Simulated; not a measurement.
How long does r²SCAN take for Ag16O?

The system is a slab of composition Ag16O. A run at the r²SCAN level (17 atoms, 6×6×1 k mesh) finished in 96 s, on 4 threads of an Intel Xeon Platinum 8375C (Ice Lake). Every run below took under five minutes.

Cell: 17 atoms, edges of 5.784, 5.784 and 23.584 Å, angles of 90°, 90° and 60°. Single points with forces, computed with an electronic-structure code. Settings: a 6×6×1 k mesh; no spin polarisation. Each one ran with 4 threads of an Intel Xeon Platinum 8375C (Ice Lake).

Method  Basis        Gap (eV)  Largest force (eV/Å)  Wall time
PBE     PAW, 420 eV  none      0.153                 45 s
RPBE    PAW, 420 eV  none      0.407                 43 s
r²SCAN  PAW, 500 eV  none      0.236                 96 s

No ratio to PBE is drawn for r²SCAN, since the runs differ in settings.

The r²SCAN run was launched with:
    dft run input.yaml --threads 4 --pin off --max-ram 8192MiB --backend cpu --events-out ev --progress --plain --runs-dir out

Times are wall-clock times, each measured once on a host shared with other jobs, which makes it rough. The times of the program are those of a development build of December 2026. Results belong to these settings; their convergence is not shown here.
